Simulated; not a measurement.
# Timings for CH3BrSi2: r²SCAN, CCSD(T) and more

CH3BrSi2 (SMILES [SiH2]=C[Si]Br) has 7 atoms, and is taken here as neutral and with spin multiplicity 1. A run at the CCSD(T)/def2-SVP level (97 basis functions) finished in 22 s, on 1 thread of an AMD EPYC (Zen 3). Every run below took under a minute.

Neighbour distances: Si–Br 2.29 Å, Si–C 1.73 to 1.85 Å, Si–H 1.48 to 1.49 Å, C–H 1.10 Å. Single points, run with an electronic-structure code. Each run used 1 thread of an AMD EPYC (Zen 3).

| Method | Basis | Energy (hartree) | Correlation energy (hartree) | Wall time | Notes |
| --- | --- | --- | --- | --- | --- |
| MP2 | def2-TZVPP (205 functions) | −3190.54853 | −0.65318 | 21 s | 20 frozen orbitals |
| CCSD(T) | def2-SVP (97 functions) | −3189.92515 | −0.59373 | 22 s | 20 frozen orbitals |

No ratio is drawn from the two times, since the runs differ in settings.

Another geometry was used too. Neighbour distances: Si–Br 2.34 Å, Si–C 1.77 to 1.86 Å, Si–H 1.46 Å, C–H 1.09 Å. Single point, computed with an electronic-structure code. Settings: def2-SVP (97 functions); no search from other starts. r²SCAN-D4 took 4.5 s on 1 thread of an AMD EPYC (Zen 3). Result: energy −3192.40464 hartree, HOMO–LUMO gap 2.12 eV.

The CCSD(T)/def2-SVP run was launched with `dft run input.yaml --threads 1 --pin off --max-ram 2610MiB --events-out events.jsonl --progress --plain --runs-dir runs`.

Times are wall-clock times, each measured once on a shared host, where other jobs can slow it. The program was a development build of December 2026, and later builds may differ in speed. Unless noted, its times include a search for a lower state from other starts. The results hold for the settings shown, and need not be converged.
